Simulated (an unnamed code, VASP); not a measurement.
# The cost of calculations on BaBr2

The system is a crystal of composition BaBr2. A run at the G₀W₀@PBE level (3 atoms, 4×4×4 k mesh) took 13 min in the unnamed code, on 2 threads of an Intel Xeon at 2.5 GHz (Skylake/Cascade Lake).

Cell: 3 atoms, space group R3m, edges of 7.042 Å, angles of 38.4°, 40.36 Å³ per atom. Single points, run with the unnamed code. Settings: no spin polarisation.

| Method | Basis | k mesh | Gap (eV) | Pressure (GPa) | Largest force (eV/Å) | Wall time | Hardware | Notes |
| --- | --- | --- | --- | --- | --- | --- | --- | --- |
| PBE | PAW, 420 eV | 4×4×4 | 3.61 | 0.9 | 0.043 | 2.2 s | 4 threads, Arm Neoverse N1 | also forces, stress and fields on a grid |
| r²SCAN | PAW, 500 eV | 6×6×6 | 4.05 | 0.6 | 0.011 | 30 s | 2 threads, Intel Xeon at 2.5 GHz (Skylake/Cascade Lake) | also forces, stress, bands on a path and fields on a grid |
| HSE06 | PAW, 420 eV | 4×4×4 | 4.66 | 0.6 | 0.110 | 6.9 min | 2 threads, Intel Xeon at 2.5 GHz (Skylake/Cascade Lake) | also forces, stress and bands on a path |
| PBE0 | PAW, 420 eV | 4×4×4 | 5.36 | 0.6 | 0.108 | 4.6 min | 2 threads, Intel Xeon at 2.5 GHz (Skylake/Cascade Lake) | also forces, stress and bands on a path |
| G₀W₀@PBE | PAW, 420 eV | 4×4×4 | 5.48 | – | – | 13 min | 2 threads, Intel Xeon at 2.5 GHz (Skylake/Cascade Lake) | 361 empty bands; screening to 120 eV; contour deformation |

No ratio to PBE is drawn for the higher levels, since the runs differ in hardware and settings. From PBE to HSE06 the gap goes from 3.61 to 4.66 eV. The 5.48 eV of G₀W₀@PBE is a quasiparticle gap; its starting point has 3.61 eV.

The cell is the same as above. Single points, computed with VASP 6.6.1. Settings: a 4×4×4 k mesh; no spin polarisation. Each one ran with 1 MPI rank on an Intel Xeon.

| Method | Basis | Gap (eV) | Pressure (GPa) | Largest force (eV/Å) | Notes |
| --- | --- | --- | --- | --- | --- |
| PBE | PAW (Ba_sv, Br), 500 eV | 3.62 | 1.3 | 0.030 | also forces and stress |
| r²SCAN | PAW (Ba_sv, Br), 550 eV | 4.02 | 0.9 | 0.052 | also forces, stress and fields on a grid |
| HSE06 | PAW (Ba_sv, Br), 400 eV | 4.66 | 0.9 | 0.054 | also forces, stress and fields on a grid |
| G₀W₀@PBE | PAW (Ba_sv_GW, Br_GW), 500 eV | 5.29 | – | – | 208 bands; screening to 80 eV; PRECFOCK = Fast |

The 5.29 eV of G₀W₀@PBE is a quasiparticle gap; its starting point has 3.61 eV.

Starting cell: 3 atoms, space group R3m, edges of 7.219 Å, angles of 37.1°, 40.93 Å³ per atom. Relaxation of cell and atoms, computed with the unnamed code. Further output: fields on a grid. Settings: plane waves to 500 eV with PAW; a 6×6×6 k mesh; no spin polarisation. r²SCAN+rVV10 took 2.0 min on 2 threads of an Intel Xeon Platinum 8488C (Sapphire Rapids). Result: relaxed volume 40.31 Å³/atom, gap 3.94 eV.

The G₀W₀@PBE (unnamed code) run was launched with `dft run input.yaml --threads 2 --pin off --max-ram 2211MiB --backend cpu --events-out ev --progress --plain --runs-dir out`.

Times are wall-clock times, each measured once on a shared host, where other jobs can slow it. The times of the unnamed code are those of a development build of December 2026. Gaps are read on the k mesh, which can miss the band edges. The results hold for the settings shown, and need not be converged.
